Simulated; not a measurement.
# How long does CCSD(T) take for C2H6AlNSe?

C2H6AlNSe (SMILES CN=C[Se][AlH2]) has 11 atoms, and is taken here as neutral and with spin multiplicity 1. A run at the CCSD(T)/def2-TZVPP level (267 basis functions) finished in 3.9 min, on 4 threads of an Arm Neoverse V2. Every run below took under five minutes.

Neighbour distances include: Al–Se 2.31 Å, C–Se 1.97 Å, C–N 1.25 to 1.43 Å, Al–H 1.58 Å. Single points, computed with an electronic-structure code. Each one ran with 4 threads of an Arm Neoverse V2.

| Method | Basis | Energy (hartree) | Correlation energy (hartree) | HOMO–LUMO gap (eV) | Dipole (D) | Wall time | Notes |
| --- | --- | --- | --- | --- | --- | --- | --- |
| PBE-D4 | def2-TZVPP (267 functions) | −2777.95292 | – | 3.69 | 0.75 | 2.7 s | also forces |
| r²SCAN-D4 | def2-TZVPP (267 functions) | −2778.49898 | – | 4.24 | 0.83 | 5.5 s | also forces |
| B3LYP-D4 | def2-TZVPP (267 functions) | −2778.69448 | – | 5.19 | 0.83 | 5.5 s | also forces |
| PBE0-D4 | def2-TZVPP (267 functions) | −2778.06073 | – | 5.60 | – | 3.5 s |  |
| ωB97X-V | def2-TZVPP (267 functions) | −2778.30982 | – | 9.68 | – | 9.0 s |  |
| B2PLYP | def2-TZVPP (267 functions) | −2778.00144 | – | – | – | 6.5 s | 17 frozen orbitals |
| MP2 | def2-QZVPP (510 functions) | −2776.78963 | −1.23419 | – | – | 27 s | 17 frozen orbitals |
| CCSD(T) | def2-TZVPP (267 functions) | −2776.46181 | −0.96662 | – | – | 3.9 min | 17 frozen orbitals |

At the same numerical settings on the same kind of machine, r²SCAN-D4/def2-TZVPP took about 2.1 times as long as PBE-D4/def2-TZVPP, and B3LYP-D4/def2-TZVPP about 2.1 times. No ratio to PBE-D4/def2-TZVPP is drawn for the other higher levels, since the runs differ in settings.

The CCSD(T)/def2-TZVPP run was launched with `dft run in.yaml --threads 4 --pin off --events-out ev --progress --plain --max-ram 10444MiB`.

Each time is the wall time of a single run on a shared host, where other jobs can slow it. The program was a development build of December 2026, and later builds may differ in speed. Unless noted, its times include a search for a lower state from other starts. The results hold for the settings shown, and need not be converged.
